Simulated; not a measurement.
# The cost of calculations on GaBH3Cl

GaBH3Cl has 6 atoms, and is taken here as neutral and with spin multiplicity 1. A run at the CCSD(T)/def2-TZVPP level (163 basis functions) took 37 s, on 2 threads of an Arm Neoverse V2. Every run below took under a minute.

Neighbour distances: Ga–B 2.11 Å, B–Cl 1.70 Å, Ga–H 1.60 Å, H–H 0.75 Å. No bond of normal length joins GaBHCl and H2, which come within 3.29 Å. Single points, computed with an electronic-structure code. Settings: def2-TZVPP (163 functions). Each run used 2 threads of an Arm Neoverse V2.
- PBE-D4: 1.9 s; energy −2411.10891 hartree
- r²SCAN-D4: 4.4 s; energy −2411.56710 hartree
- B3LYP-D4: 2.5 s; energy −2411.71273 hartree
- PBE0-D4: 2.5 s; energy −2411.18304 hartree, HOMO–LUMO gap 2.43 eV
- ωB97M-V: 8.0 s; energy −2411.47311 hartree
- CCSD(T) (15 frozen orbitals): 37 s; energy −2409.68002 hartree, correlation energy −0.59279 hartree

At the same numerical settings on the same kind of machine, r²SCAN-D4 took about 2.3 times as long as PBE-D4, ωB97M-V about 4.2 times and CCSD(T) about 19 times.

The CCSD(T) run was launched with `dft run in.yaml --threads 2 --pin off --events-out ev --progress --plain --max-ram 4352MiB`.

Each time is the wall time of a single run on a shared host, where other jobs can slow it. The program was a development build of December 2026, and later builds may differ in speed. Unless noted, its times include a search for a lower state from other starts. Results belong to these settings; their convergence is not shown here.
